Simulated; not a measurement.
The cost of calculations on CHAlGaSi

CHAlGaSi (SMILES [C]1[Al]2[Ga][Si]12.[H]) has 5 atoms, and is taken here as neutral and with spin multiplicity 2. A run at the r²SCAN-D4/def2-SVP level (87 basis functions) took 5.1 s, on 2 threads of an Arm Neoverse V1.

Neighbour distances include: Ga–Si 2.67 Å, Ga–Al 2.71 Å, Al–Si 2.67 Å, Si–C 1.79 Å. No bond of normal length joins CAlGaSi and H, which come within 2.15 Å. Single points, run with an electronic-structure code. Settings: unrestricted. Each one ran with 2 threads of an Arm Neoverse V1.

Method     Basis                    Energy (hartree)  Wall time  Notes
r²SCAN-D4  def2-SVP (87 functions)  −2494.78919       5.1 s      no search from other starts
HF         STO-3G (42 functions)    −2463.35128       13 s

No cost ratio is given, since the runs differ in settings. ⟨S²⟩ of the unrestricted determinant reaches 2.78, against 0.75 for a pure spin state.

The r²SCAN-D4/def2-SVP run was launched with:
    dft run input.yaml --threads 2 --pin off --max-ram 4350MiB --events-out events.jsonl --progress --plain --runs-dir runs

Each time is the wall time of a single run on a shared host, where other jobs can slow it. The program was a development build of December 2026, and later builds may differ in speed. Unless noted, its times include a search for a lower state from other starts. The results hold for the settings shown, and need not be converged.
